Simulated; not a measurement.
# Timings for SiNHOCl: HF and r²SCAN

SiNHOCl (SMILES O=N[SiH]Cl) has 5 atoms, and is taken here as neutral and with spin multiplicity 2. A run at the r²SCAN-D4/def2-SVP level (69 basis functions) needed 7.2 s, on 1 thread of an AMD EPYC (Zen 3). Every run below took under ten seconds.

Neighbour distances: Si–Cl 1.99 Å, Si–N 1.66 Å, N–O 1.25 Å, Si–H 1.46 Å. Single points, run with an electronic-structure code. Settings: unrestricted. Each run used 1 thread of an AMD EPYC (Zen 3).
- r²SCAN-D4 (def2-SVP, 69 functions; no search from other starts): 7.2 s; energy −879.73606 hartree
- HF (STO-3G, 29 functions): 3.3 s; energy −868.28628 hartree

No cost ratio is given, since the runs differ in settings. ⟨S²⟩ of the unrestricted determinant reaches 1.41, against 0.75 for a pure spin state.

The r²SCAN-D4/def2-SVP run was launched with `dft run input.yaml --threads 1 --pin off --max-ram 2610MiB --events-out events.jsonl --progress --plain --runs-dir runs`.

Each time is the wall time of a single run on a shared host, where other jobs can slow it. The program was a development build of December 2026, and later builds may differ in speed. Unless noted, its times include a search for a lower state from other starts. The results hold for the settings shown, and need not be converged.
